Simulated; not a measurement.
# Timings for SnH2Br2: PBE and HSE06

The system is a crystal of composition SnH2Br2. A run at the HSE06 level (5 atoms, 6×6×2 k mesh) finished in 17 min, on 1 thread of an Arm Neoverse V1.

Cell: 5 atoms, space group P-3m1, edges of 4.387, 4.387 and 9.757 Å, angles of 90°, 90° and 120°, 32.53 Å³ per atom. Single points, computed with an electronic-structure code. Settings: plane waves to 420 eV with PAW; no spin polarisation. Each run used 1 thread of an Arm Neoverse V1.

| Method | k mesh | Gap (eV) | Pressure (GPa) | Largest force (eV/Å) | Wall time | Notes |
| --- | --- | --- | --- | --- | --- | --- |
| PBE | 6×6×4 | 2.14 | – | – | 8.7 s | started from an earlier run; also analysis of states |
| HSE06 | 6×6×2 | 2.91 | −0.4 | 0.202 | 17 min | also forces, stress, bands on a path, DOS and populations |

No cost ratio is given, since the runs differ in settings.

The HSE06 run was launched with `dft run input.yaml --threads 1 --pin off --max-ram 2560MiB --backend cpu --events-out ev --progress --plain --runs-dir out`.

Each time is the wall time of a single run on a shared host, where other jobs can slow it. The program was a development build of December 2026, and later builds may differ in speed. Gaps are read on the k mesh, which can miss the band edges. Results belong to these settings; their convergence is not shown here.
